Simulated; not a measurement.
# How long does r²SCAN take for BSe4?

The system is a crystal of composition BSe4. A run at the r²SCAN level (10 atoms, 6×6×6 k mesh) needed 1.9 min, on 1 thread of an Intel Xeon Platinum 8259CL (Cascade Lake). Every run below took under ten minutes.

Cell: 10 atoms, space group Cmcm, edges of 7.739, 7.739 and 5.080 Å, angles of 90°, 90° and 125°, 24.93 Å³ per atom. Single points with forces and stress, run with an electronic-structure code. Settings: a 6×6×6 k mesh; no spin polarisation. Each one ran with 1 thread of an Intel Xeon Platinum 8259CL (Cascade Lake).
- PBE (plane waves to 420 eV with PAW; also bands on a path, DOS, Bader charges, populations and fields on a grid): 6.3 min; no gap, pressure 0.0 GPa, largest force 0.008 eV/Å
- r²SCAN (plane waves to 500 eV with PAW): 1.9 min; no gap, pressure −1.3 GPa, largest force 0.106 eV/Å

No ratio is drawn from the two times, since the runs differ in settings.

The r²SCAN run was launched with `dft run input.yaml --threads 1 --pin off --max-ram 2560MiB --backend cpu --events-out ev --progress --plain --runs-dir out`.

Each time is the wall time of a single run on a shared host, where other jobs can slow it. The program was a development build of December 2026, and later builds may differ in speed. The results hold for the settings shown, and need not be converged.
